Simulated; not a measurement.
# Timings for CH4BNSi: PBE, CCSD(T) and more

CH4BNSi has 8 atoms, and is taken here as neutral and with spin multiplicity 1. A run at the CCSD(T)/def2-TZVPP level (191 basis functions) finished in 39 s, on 2 threads of an Arm Neoverse V1. Every run below took under a minute.

Neighbour distances include: Si–C 1.75 Å, B–Si 1.85 Å, C–N 1.34 Å, B–C 1.52 Å. Single points, run with an electronic-structure code. Settings: def2-TZVPP (191 functions). Hardware for each run: 2 threads of an Arm Neoverse V1.

| Method | Energy (hartree) | Correlation energy (hartree) | HOMO–LUMO gap (eV) | Wall time | Notes |
| --- | --- | --- | --- | --- | --- |
| PBE-D4 | −409.28144 | – | – | 1.9 s |  |
| r²SCAN-D4 | −409.48311 | – | – | 3.9 s |  |
| B3LYP-D4 | −409.61442 | – | – | 3.0 s |  |
| PBE0-D4 | −409.31535 | – | 5.31 | 2.8 s |  |
| ωB97M-V | −409.50365 | – | – | 8.5 s |  |
| CCSD(T) | −408.86177 | −0.64174 | – | 39 s | 8 frozen orbitals |

With matching settings and hardware, r²SCAN-D4 took about 2.1 times as long as PBE-D4, ωB97M-V about 4.5 times and CCSD(T) about 21 times.

The CCSD(T) run was launched with `dft run in.yaml --threads 2 --pin off --events-out ev --progress --plain --max-ram 4352MiB`.

Times are wall-clock times, each measured once on a host shared with other jobs, which makes it rough. The program was a development build of December 2026, and later builds may differ in speed. Unless noted, its times include a search for a lower state from other starts. The results hold for the settings shown, and need not be converged.
